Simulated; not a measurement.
# Timings for Zn16Se17: PBE, HSE06 and more

The system is a supercell of composition Zn16Se17. A run at the HSE06 level (33 atoms, 1×1×1 shifted k mesh) finished in 2.4 min, on 8 threads of an Arm Neoverse V2, building on an earlier run. Every run below took under five minutes.

Cell: 33 atoms, edges of 9.812 Å, angles of 109.5°, 22.04 Å³ per atom. Single points with forces, run with an electronic-structure code. Settings: a 1×1×1 shifted k mesh; no spin polarisation. Each run used 8 threads of an Arm Neoverse V2.

| Method | Basis | Gap (eV) | Largest force (eV/Å) | Wall time | Notes |
| --- | --- | --- | --- | --- | --- |
| PBE | PAW (an earlier set), 550 eV | 2.47 | 0.015 | 12 s |  |
| r²SCAN | PAW (an earlier set), 500 eV | 2.88 | 0.374 | 14 s |  |
| HSE06 | PAW (an earlier set), 420 eV | – | 0.456 | 2.4 min | started from an earlier run; also populations and analysis of states |

No ratio to PBE is drawn for r²SCAN or HSE06, since the runs differ in settings. At one k point in this cell, the results of HSE06 may be off.

The HSE06 run was launched with `dft run input.yaml --threads 8 --pin off --max-ram 19783MiB --backend cpu --events-out ev --progress --plain --runs-dir out`.

Times are wall-clock times, each measured once on a shared host, where other jobs can slow it. The times of the program are those of a development build of December 2026. Gaps lie between the cell's highest filled and lowest empty level on the k mesh. The 1×1×1 mesh is coarse, and a denser one would cost more. Results belong to these settings; their convergence is not shown here.
